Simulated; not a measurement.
# Timings for BSiPF3: HF and r²SCAN

BSiPF3 (SMILES F[B-](F)(F)[Si+]=[P]) has 6 atoms, and is taken here as neutral and with spin multiplicity 2. A run at the r²SCAN-D4/def2-SVP level (92 basis functions) took 6.3 s, on 2 threads of an Arm Neoverse V2. Every run below took under ten seconds.

Neighbour distances: Si–P 2.08 Å, B–Si 2.11 Å, B–F 1.35 to 1.37 Å. Single points, run with an electronic-structure code. Settings: unrestricted. Each run used 2 threads of an Arm Neoverse V2.

| Method | Basis | Energy (hartree) | Wall time | Notes |
| --- | --- | --- | --- | --- |
| r²SCAN-D4 | def2-SVP (92 functions) | −954.65765 | 6.3 s | no search from other starts |
| HF | STO-3G (38 functions) | −941.04432 | 2.5 s |  |

No ratio is drawn from the two times, since the runs differ in settings. ⟨S²⟩ of the unrestricted determinant reaches 1.49, against 0.75 for a pure spin state.

The r²SCAN-D4/def2-SVP run was launched with `dft run input.yaml --threads 2 --pin off --max-ram 4350MiB --events-out events.jsonl --progress --plain --runs-dir runs`.

Times are wall-clock times, each measured once on a shared host, where other jobs can slow it. The program was a development build of December 2026, and later builds may differ in speed. Unless noted, its times include a search for a lower state from other starts. The results hold for the settings shown, and need not be converged.
